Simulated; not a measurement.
B2O: results and run times by method

B2O has 3 atoms, and is taken here with a charge of +1 and with spin multiplicity 4, which need not be its ground state. A run at the CCSDT(Q)/cc-pVTZ level (90 basis functions) finished in 73 s, on one NVIDIA H100 GPU and 2 threads of an AMD EPYC 7R13 (Zen 3). Every run below took under five minutes.

Neighbour distances: B–O 1.21 Å, B–B 1.62 Å. Single points, run with an electronic-structure code. Settings: cc-pVTZ (90 functions); unrestricted.

Method    Energy (hartree)  Correlation energy (hartree)  Wall time  Hardware                                            Notes
BLYP      −124.33940        –                             4.8 s      1 × NVIDIA H100 + 2 threads, AMD EPYC 7R13 (Zen 3)
PBE       −124.19809        –                             22 s       1 × NVIDIA H100 + 2 threads, AMD EPYC 7R13 (Zen 3)
r²SCAN    −124.30145        –                             11 s       1 × NVIDIA H100 + 2 threads, AMD EPYC 7R13 (Zen 3)
HF        −123.78946        –                             2.0 s      1 thread, AMD EPYC 7R13 (Zen 3)
B3LYP     −124.36844        –                             8.5 s      1 × NVIDIA H100 + 2 threads, AMD EPYC 7R13 (Zen 3)
PBE0      −124.21333        –                             8.0 s      1 × NVIDIA H100 + 2 threads, AMD EPYC 7R13 (Zen 3)
ωB97M-V   −124.32270        –                             16 s       1 × NVIDIA H100 + 2 threads, AMD EPYC 7R13 (Zen 3)
B2PLYP    −124.26719        –                             10 s       1 × NVIDIA H100 + 2 threads, AMD EPYC 7R13 (Zen 3)  3 frozen orbitals
RPA@PBE   −124.27590        −0.51290                      5.5 s      1 × NVIDIA H100 + 2 threads, AMD EPYC 7R13 (Zen 3)  3 frozen orbitals
CCSD(T)   −124.09743        −0.30798                      31 s       1 × NVIDIA H100 + 2 threads, AMD EPYC 7R13 (Zen 3)  3 frozen orbitals
CCSDT(Q)  −124.10177        −0.31231                      73 s       1 × NVIDIA H100 + 2 threads, AMD EPYC 7R13 (Zen 3)  3 frozen orbitals

No ratio to PBE is drawn for the higher levels, because of searches for a lower state. CCSDT(Q) lies 4.34 millihartree below CCSD(T).

The CCSDT(Q) run was launched with:
    dft run in.yaml --threads 2 --pin off --events-out ev --progress --plain --max-ram 24576MiB --backend cuda --devices 0, --max-vram 18GiB

Each time is the wall time of a single run on a shared host, where other jobs can slow it. Other jobs may have used the GPU too. The program was a development build of December 2026, and later builds may differ in speed. Unless noted, its times include a search for a lower state from other starts. Results belong to these settings; their convergence is not shown here.
